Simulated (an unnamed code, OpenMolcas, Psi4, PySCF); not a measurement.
The cost of calculations on SiNHF3

SiNHF3 (SMILES [NH][Si](F)(F)F) has 6 atoms, and is taken here as neutral and with spin multiplicity 2. A run at the CCSD(T)/def2-SVP level (79 basis functions) finished in 12 s in the unnamed code, on 1 thread of an Intel Xeon 6975P-C (Granite Rapids).

Neighbour distances: Si–F 1.59 to 1.60 Å, Si–N 1.73 Å, N–H 1.03 Å. Single points, computed with the unnamed code. Settings: def2-SVP (79 functions); unrestricted. Each one ran with 1 thread of an Intel Xeon 6975P-C (Granite Rapids).

Method   Energy (hartree)  Correlation energy (hartree)  Wall time  Notes
PBE      −643.63874        –                             2.0 s
SVWN5    −640.64257        –                             1.2 s
r²SCAN   −643.96426        –                             4.5 s
HF       −642.07212        –                             2.5 s
B3LYP    −644.15304        –                             2.3 s
PBE0-D4  −643.67423        –                             3.3 s
ωB97M-V  −644.03309        –                             8.7 s
B2PLYP   −643.74730        –                             3.0 s      9 frozen orbitals
MP2      −642.84363        −0.77151                      1.5 s      9 frozen orbitals
RPA@PBE  −643.17230        −1.15248                      3.6 s      9 frozen orbitals
CCSD(T)  −642.87728        −0.80517                      12 s       9 frozen orbitals

No ratio to PBE is drawn for the higher levels, because of different settings or searches for a lower state. MP2 gives 96 % of the correlation energy of CCSD(T).

Another geometry was used too. Neighbour distances: Si–F 1.57 Å, Si–N 1.72 Å, N–H 1.02 Å. Single points, run with Psi4 1.11. Settings: 6-31G* (76 functions); unrestricted.

Method      Energy (hartree)  Correlation energy (hartree)  Dipole (D)  Notes
PBE         −643.97836        –                             1.78        also forces
r²SCAN      −644.31337        –                             1.87
HF          −642.44290        –                             2.07
HSE06       −644.06716        –                             1.91
DSD-PBEP86  −643.60179        –                             –           9 frozen orbitals; density fitting for correlation
MP2         −643.15828        −0.71538                      –           9 frozen orbitals
MP3         −643.16458        −0.72168                      –           9 frozen orbitals
CCSD        −643.17756        −0.73466                      –           9 frozen orbitals

MP2 gives 97 % of the correlation energy of CCSD.

The geometry is the same as just above. Single points, run with PySCF 2.14.0. Settings: 6-31G* (76 functions); unrestricted. Each run used 1 thread of an Arm Neoverse V1.

Method   Energy (hartree)  Correlation energy (hartree)  Dipole (D)  Notes
PBE      −643.97836        –                             1.78
r²SCAN   −644.31339        –                             1.87
PBE0     −644.01885        –                             1.91
B2PLYP   −644.08745        –                             –           9 frozen orbitals
CCSD(T)  −643.19024        −0.74734                      –           9 frozen orbitals

The geometry is the same as just above. Single points, computed with OpenMolcas 26.06. Settings: 6-31G* (76 functions). Each one ran with 1 thread of an Intel Xeon Platinum 8375C (Ice Lake).

Method   Energy (hartree)  Dipole (D)  Notes
PBE      −643.97836        1.78        unrestricted; also forces
r²SCAN   −644.31338        1.87        unrestricted
HF       −642.44290        2.07        unrestricted; also forces
B3LYP    −644.49884        1.87        unrestricted; also forces
CCSD(T)  −643.19020        –           9 frozen orbitals; restricted open-shell

With matching settings and hardware, B3LYP took about as long as PBE. No ratio to PBE is drawn for r²SCAN or CCSD(T), since the runs differ in settings.

The CCSD(T)/def2-SVP run was launched with:
    dft run input.yaml --threads 1 --pin off --max-ram 3480MiB --events-out events.jsonl --progress --plain --runs-dir runs

Times are wall-clock times, each measured once on a shared host, where other jobs can slow it. The times of the unnamed code are those of a development build of December 2026. Unless noted, its times include a search for a lower state from other starts. Results belong to these settings; their convergence is not shown here.
